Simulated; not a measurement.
# The cost of calculations on C3H7NO

C3H7NO (SMILES COC(C)=N) has 12 atoms, and is taken here as neutral and with spin multiplicity 1. A run at the CCSD(T)/def2-TZVPP level (253 basis functions) needed 99 s, on 4 threads of an Intel Xeon Platinum 8259CL (Cascade Lake). Every run below took under five minutes.

Neighbour distances include: C–O 1.34 to 1.42 Å, C–N 1.26 Å, C–C 1.50 Å, N–H 1.01 Å. Single points, computed with an electronic-structure code. Each one ran with 4 threads of an Intel Xeon Platinum 8259CL (Cascade Lake).

| Method | Basis | Energy (hartree) | Correlation energy (hartree) | HOMO–LUMO gap (eV) | Dipole (D) | Wall time | Notes |
| --- | --- | --- | --- | --- | --- | --- | --- |
| PBE-D4 | def2-TZVPP (253 functions) | −248.30078 | – | 5.96 | 1.24 | 7.0 s | also forces |
| r²SCAN-D4 | def2-TZVPP (253 functions) | −248.46056 | – | 6.55 | 1.29 | 4.3 s | also forces |
| B3LYP-D4 | def2-TZVPP (253 functions) | −248.61868 | – | 8.03 | 1.27 | 4.4 s | also forces |
| PBE0-D4 | def2-TZVPP (253 functions) | −248.31617 | – | 8.54 | – | 2.6 s |  |
| ωB97X-V | def2-TZVPP (253 functions) | −248.52207 | – | 13.13 | – | 7.0 s |  |
| B2PLYP | def2-TZVPP (253 functions) | −248.39718 | – | – | – | 5.5 s | 5 frozen orbitals |
| MP2 | def2-QZVPP (495 functions) | −248.10702 | −1.01178 | – | – | 23 s | 5 frozen orbitals |
| CCSD(T) | def2-TZVPP (253 functions) | −248.10438 | −1.02086 | – | – | 99 s | 5 frozen orbitals |

At the same numerical settings on the same kind of machine, B2PLYP/def2-TZVPP took about 2.2 times as long as PBE0-D4/def2-TZVPP, and CCSD(T)/def2-TZVPP about 39 times. No ratio to PBE0-D4/def2-TZVPP is drawn for MP2/def2-QZVPP, since the runs differ in settings.

The CCSD(T)/def2-TZVPP run was launched with `dft run in.yaml --threads 4 --pin off --events-out ev --progress --plain --max-ram 10444MiB`.

Times are wall-clock times, each measured once on a shared host, where other jobs can slow it. The program was a development build of December 2026, and later builds may differ in speed. Unless noted, its times include a search for a lower state from other starts. The results hold for the settings shown, and need not be converged.
